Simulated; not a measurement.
AlSn2H4O: results and run times by method

AlSn2H4O has 8 atoms, and is taken here with a charge of +1 and with spin multiplicity 1. A run at the CCSD(T)/def2-SVP level (104 basis functions) took 17 s, on 2 threads of an Arm Neoverse V1. Every run below took under a minute.

Neighbour distances include: Sn–Sn 2.92 Å, Al–Sn 2.86 to 3.24 Å, Sn–O 2.25 Å, Al–O 1.81 Å. Single points, computed with an electronic-structure code. Settings: core potential. Each one ran with 2 threads of an Arm Neoverse V1.

Method   Basis                       Energy (hartree)  Correlation energy (hartree)  HOMO–LUMO gap (eV)  Wall time  Notes
PBE0     def2-TZVPD (231 functions)  −748.33423        –                             3.41                13 s       also forces
MP2      def2-TZVPP (229 functions)  −746.62500        −0.94038                      –                   12 s       14 frozen orbitals
CCSD(T)  def2-SVP (104 functions)    −745.99042        −0.50117                      –                   17 s       14 frozen orbitals

No ratio to PBE0/def2-TZVPD is drawn for MP2/def2-TZVPP or CCSD(T)/def2-SVP, since the runs differ in settings.

The CCSD(T)/def2-SVP run was launched with:
    dft run input.yaml --threads 2 --pin off --max-ram 4350MiB --events-out events.jsonl --progress --plain --runs-dir runs

Each time is the wall time of a single run on a shared host, where other jobs can slow it. The program was a development build of December 2026, and later builds may differ in speed. Unless noted, its times include a search for a lower state from other starts. The results hold for the settings shown, and need not be converged.
